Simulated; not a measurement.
# The cost of calculations on C3H7AlBF3

C3H7AlBF3 has 15 atoms, and is taken here as neutral and with spin multiplicity 1. A run at the r²SCAN-D4/def2-SVP level (151 basis functions) needed 7.2 s, on 2 threads of an Intel Xeon at 2.5 GHz (Skylake/Cascade Lake).

Neighbour distances include: Al–F 1.66 Å, Al–C 1.99 Å, C–F 1.32 Å, C–C 1.34 Å. No bond of normal length joins C2H3BF2 and CH4AlF, which come within 2.59 Å. Single points, computed with an electronic-structure code. Each run used 2 threads of an Intel Xeon at 2.5 GHz (Skylake/Cascade Lake).
- r²SCAN-D4 (def2-SVP, 151 functions; no search from other starts): 7.2 s; energy −684.71612 hartree, HOMO–LUMO gap 3.52 eV
- HF (STO-3G, 51 functions): 1.1 s; energy −673.79700 hartree

No ratio is drawn from the two times, since the runs differ in settings.

The r²SCAN-D4/def2-SVP run was launched with `dft run input.yaml --threads 2 --pin off --max-ram 5220MiB --events-out events.jsonl --progress --plain --runs-dir runs`.

Each time is the wall time of a single run on a shared host, where other jobs can slow it. The times of the program are those of a development build of December 2026. Unless noted, its times include a search for a lower state from other starts. Results belong to these settings; their convergence is not shown here.
